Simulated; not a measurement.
# How long does HSE06 take for C215O?

The system is a supercell of composition C215O. A run at the HSE06 level (216 atoms, 1×1×1 shifted k mesh) needed 87 s, on one NVIDIA GB300 GPU and 8 threads of an Arm Neoverse V2. Every run below took under five minutes.

Cell: 216 atoms, edges of 10.661 Å, angles of 90°, 5.61 Å³ per atom. Single point with forces, populations and analysis of states, computed with an electronic-structure code. Settings: plane waves to 420 eV with PAW; a 1×1×1 shifted k mesh; no spin polarisation; symmetry off. HSE06 took 87 s on one NVIDIA GB300 GPU and 8 threads of an Arm Neoverse V2. Result: gap 1.18 eV, largest force 0.804 eV/Å.

The forces show that the atoms are well away from equilibrium.

Starting cell: 216 atoms, edges of 10.661 Å, angles of 90°, 5.61 Å³ per atom. Its atoms' positions may differ from those above. Relaxation of the atoms, run with an electronic-structure code. Further output: populations. Settings: plane waves to 420 eV with PAW; a 1×1×1 shifted k mesh; no spin polarisation; symmetry off. PBEsol took 24 s on one NVIDIA GB300 GPU and 8 threads of an Arm Neoverse V2. Result: gap 0.65 eV.

The HSE06 run was launched with `dft run in.yaml --threads 8 --pin off --max-ram 118750MiB --runs-dir r --events-out ev --progress --plain --backend cuda --devices 0,`.

Times are wall-clock times, each measured once on a shared host, where other jobs can slow it. Other jobs may have used the GPU too. The program was a development build of December 2026, and later builds may differ in speed. Gaps lie between the cell's highest filled and lowest empty level on the k mesh. The results hold for the settings shown, and need not be converged.
